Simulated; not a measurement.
# CH2AlO at 2 levels of theory: results, times and hardware

CH2AlO (SMILES [CH2-][Al+][O-]) has 5 atoms, and is taken here with a charge of −1 and with spin multiplicity 3, which need not be its ground state. A run at the PBE0/def2-TZVPD level (138 basis functions) needed 3.6 s, on 2 threads of an Arm Neoverse V1. Every run below took under ten seconds.

Neighbour distances: Al–O 1.65 Å, Al–C 1.83 Å, C–H 1.10 Å. Single point, computed with an electronic-structure code. Settings: def2-TZVPD (138 functions); unrestricted. PBE0 took 3.6 s on 2 threads of an Arm Neoverse V1. Result: energy −356.70765 hartree.

Another geometry was used too. Neighbour distances: Al–O 1.60 Å, Al–C 1.92 Å, C–H 1.12 Å. Single point, computed with an electronic-structure code. Settings: def2-SVPD (83 functions); unrestricted; no search from other starts. r²SCAN-D4 took 2.2 s on 2 threads of an Arm Neoverse V1. Result: energy −356.64209 hartree.

The PBE0/def2-TZVPD run was launched with `dft run input.yaml --threads 2 --pin off --max-ram 4350MiB --events-out events.jsonl --progress --plain --runs-dir runs`.

Each time is the wall time of a single run on a host shared with other jobs, which makes it rough. The program was a development build of December 2026, and later builds may differ in speed. Unless noted, its times include a search for a lower state from other starts. Results belong to these settings; their convergence is not shown here.
